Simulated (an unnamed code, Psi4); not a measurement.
# C3H5FO: results and run times by method

C3H5FO (SMILES CC1(F)CO1) has 10 atoms, and is taken here as neutral and with spin multiplicity 1. A run at the CCSD(T)/def2-TZVPP level (225 basis functions) finished in 1.7 min in the unnamed code, on 4 threads of an Arm Neoverse V1.

Neighbour distances: C–F 1.36 Å, C–O 1.38 to 1.44 Å, C–C 1.45 to 1.49 Å, C–H 1.09 Å. Single points, run with the unnamed code. Each run used 4 threads of an Arm Neoverse V1.

| Method | Basis | Energy (hartree) | Correlation energy (hartree) | HOMO–LUMO gap (eV) | Dipole (D) | Wall time | Notes |
| --- | --- | --- | --- | --- | --- | --- | --- |
| LDA | def2-TZVPP (225 functions) | −290.22141 | – | 7.50 | – | 0.95 s |  |
| BLYP-D4 | def2-TZVPP (225 functions) | −292.41475 | – | 7.34 | – | 1.5 s |  |
| B97M-V | def2-TZVPP (225 functions) | −292.42568 | – | 8.16 | – | 6.5 s |  |
| r²SCAN-D4 | def2-TZVPP (225 functions) | −292.33381 | – | 8.46 | 2.28 | 3.6 s | also forces |
| HSE06-D4 | def2-TZVPP (225 functions) | −292.15490 | – | 9.19 | – | 2.2 s |  |
| PBE0-D4 | def2-TZVPP (225 functions) | −292.16952 | – | 9.97 | – | 1.9 s |  |
| r²SCANh-D4 | def2-TZVPP (225 functions) | −292.31836 | – | 9.47 | – | 3.5 s |  |
| PBE-QIDH | def2-TZVPP (225 functions) | −292.12294 | – | – | – | 3.8 s | 5 frozen orbitals |
| MP2 | def2-QZVPP (435 functions) | −291.96825 | −1.05841 | – | – | 16 s | 5 frozen orbitals |
| RPA@PBE | def2-TZVPP (225 functions) | −292.38523 | −1.54414 | – | – | 3.9 s | 5 frozen orbitals |
| CCSD(T) | def2-TZVPP (225 functions) | −291.94355 | −1.04685 | – | – | 1.7 min | 5 frozen orbitals |

On like hardware and at like settings, PBE-QIDH/def2-TZVPP took about 2.5 times as long as BLYP-D4/def2-TZVPP, RPA@PBE/def2-TZVPP about 2.6 times and CCSD(T)/def2-TZVPP about 68 times. No ratio to BLYP-D4/def2-TZVPP is drawn for r²SCAN-D4/def2-TZVPP or MP2/def2-QZVPP, since the runs differ in settings.

Neighbour distances: C–F 1.36 Å, C–O 1.38 to 1.44 Å, C–C 1.45 to 1.49 Å, C–H 1.09 Å. Single points, run with Psi4 1.11. Settings: density fitting. Each one ran with 2 threads of an Intel Xeon 6975P-C (Granite Rapids).

| Method | Basis | Energy (hartree) | Correlation energy (hartree) | HOMO–LUMO gap (eV) | Dipole (D) | Notes |
| --- | --- | --- | --- | --- | --- | --- |
| PBE-D4 | def2-TZVPP (225 functions) | −292.15841 | – | 7.48 | 2.18 |  |
| r²SCAN-D4 | def2-TZVPP (225 functions) | −292.33392 | – | 8.46 | 2.28 |  |
| ωB97M-V | def2-TZVPP (225 functions) | −292.37788 | – | 13.81 | 2.37 |  |
| MP2 | def2-QZVPP (435 functions) | −291.96784 | −1.05811 | – | – | 5 frozen orbitals; density fitting for correlation |
| CCSD(T) | def2-TZVPP (225 functions) | −291.94412 | −1.04752 | – | – | 5 frozen orbitals; density fitting for correlation |

No ratio to PBE-D4/def2-TZVPP is drawn for the higher levels, since the runs differ in settings.

The CCSD(T)/def2-TZVPP (unnamed code) run was launched with `dft run in.yaml --threads 4 --pin off --events-out ev --progress --plain --max-ram 10444MiB`.

Times are wall-clock times, each measured once on a shared host, where other jobs can slow it. The unnamed code was a development build of December 2026, and later builds may differ in speed. Unless noted, its times include a search for a lower state from other starts. The results hold for the settings shown, and need not be converged.
